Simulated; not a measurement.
# Timings for CHBrFSn: HF and r²SCAN

CHBrFSn (SMILES Br.[C-]#[Sn][F]) has 5 atoms, and is taken here with a charge of −1 and with spin multiplicity 1. A run at the r²SCAN-D4/def2-SVPD level (124 basis functions) needed 2.0 s, on 2 threads of an Intel Xeon Platinum 8375C (Ice Lake). Every run below took under ten seconds.

Neighbour distances: Sn–F 2.40 Å, Sn–C 2.13 Å, Br–H 1.45 Å. No bond of normal length joins CFSn and HBr, which come within 1.45 Å. Single points, computed with an electronic-structure code. Hardware for each run: 2 threads of an Intel Xeon Platinum 8375C (Ice Lake).

| Method | Basis | Energy (hartree) | HOMO–LUMO gap (eV) | Wall time | Notes |
| --- | --- | --- | --- | --- | --- |
| r²SCAN-D4 | def2-SVPD (124 functions) | −2926.50699 | 0.49 | 2.0 s | no search from other starts; core potential |
| HF | STO-3G (56 functions) | −8643.55837 | – | 1.6 s |  |

No cost ratio is given, since the runs differ in settings.

The r²SCAN-D4/def2-SVPD run was launched with `dft run input.yaml --threads 2 --pin off --max-ram 4350MiB --events-out events.jsonl --progress --plain --runs-dir runs`.

Each time is the wall time of a single run on a shared host, where other jobs can slow it. The times of the program are those of a development build of December 2026. Unless noted, its times include a search for a lower state from other starts. Results belong to these settings; their convergence is not shown here.
